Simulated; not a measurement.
What PBE and PBE0 cost for C6H14Br2HfN4

C6H14Br2HfN4 has 27 atoms, and is taken here with a charge of −1 and with spin multiplicity 2. A run at the PBE0-D4/def2-SVP level (306 basis functions) needed 44 s, on 4 threads of an Arm Neoverse V2.

Neighbour distances include: Hf–Br 2.57 Å, Hf–N 2.21 to 2.24 Å, Hf–C 2.64 Å, C–N 1.32 to 1.44 Å. Single points, run with an electronic-structure code. Settings: def2-SVP (306 functions); unrestricted; no search from other starts; core potential. Each one ran with 4 threads of an Arm Neoverse V2.

Method   Energy (hartree)  Wall time  Notes
PBE-D4   −5650.41346       19 s       started from an earlier run
PBE0-D4  −5650.59926       44 s

No cost ratio is given, since the runs differ in settings. The highest filled level lies above zero in at least one run, where the extra charge is then held only by the finite basis.

The PBE0-D4 run was launched with:
    dft run in.yaml --threads 4 --pin off --events-out ev --progress --plain --max-ram 6963MiB

Times are wall-clock times, each measured once on a host shared with other jobs, which makes it rough. The times of the program are those of a development build of December 2026. The results hold for the settings shown, and need not be converged.
